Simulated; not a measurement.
# The cost of calculations on Ge2F3

Ge2F3 has 5 atoms, and is taken here with a charge of +1 and with spin multiplicity 1. A run at the PBE0-D4/def2-TZVP level (189 basis functions) took 2.7 s, on 4 threads of an Arm Neoverse V1. Every run below took under ten seconds.

Neighbour distances: Ge–Ge 2.71 Å, Ge–F 1.76 to 1.99 Å. Single points, computed with an electronic-structure code. Settings: def2-TZVP (189 functions); no search from other starts. Hardware for each run: 4 threads of an Arm Neoverse V1.

| Method | Energy (hartree) | HOMO–LUMO gap (eV) | Wall time | Notes |
| --- | --- | --- | --- | --- |
| PBE-D4 | −4452.59417 | 2.88 | 1.7 s | started from an earlier run |
| r²SCAN-D4 | −4453.33913 | 3.15 | 3.8 s | started from an earlier run |
| PBE0-D4 | −4452.67115 | 4.78 | 2.7 s |  |

No ratio to PBE-D4 is drawn for r²SCAN-D4 or PBE0-D4, because of different settings or a start from an earlier run.

The PBE0-D4 run was launched with `dft run in.yaml --threads 4 --pin off --events-out ev --progress --plain --max-ram 4787MiB`.

Times are wall-clock times, each measured once on a shared host, where other jobs can slow it. The program was a development build of December 2026, and later builds may differ in speed. Results belong to these settings; their convergence is not shown here.
